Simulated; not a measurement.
# How long does B3LYP take for TiNH3Cl3F?

TiNH3Cl3F has 9 atoms, and is taken here as neutral and with spin multiplicity 1. A geometry optimisation at the B3LYP-D4/def2-SVP level (128 basis functions) needed 34 s, on 4 threads of an Arm Neoverse V1. Every run below took under a minute.

Neighbour distances at the start: Ti–Cl 2.18 to 2.34 Å, Ti–N 1.83 Å, F–H 0.93 Å, N–H 1.02 Å. No bond of normal length joins TiNH2Cl3 and HF, which come within 2.56 Å. Geometry optimisation, computed with an electronic-structure code. Settings: def2-SVP (128 functions). B3LYP-D4 took 34 s on 4 threads of an Arm Neoverse V1. Result: energy −2386.12304 hartree, dipole 2.40 D.

Neighbour distances at the start: Ti–Cl 2.20 to 2.34 Å, Ti–N 1.85 Å, F–H 0.94 Å, N–H 1.03 Å. No bond of normal length joins TiNH2Cl3 and HF, which come within 2.19 Å. Geometry optimisation, run with an electronic-structure code. Settings: def2-SVP (128 functions). BLYP took 14 s on 4 threads of an Intel Xeon 6975P-C (Granite Rapids). Result: energy −2386.04433 hartree, dipole 2.71 D.

The B3LYP-D4 run was launched with `dft run input.yaml --threads 4 --pin off --max-ram 5120MiB --backend cpu --events-out ev --progress --plain --runs-dir out`.

Each time is the wall time of a single run on a shared host, where other jobs can slow it. The program was a development build of December 2026, and later builds may differ in speed. Unless noted, its times include a search for a lower state from other starts. The results hold for the settings shown, and need not be converged.
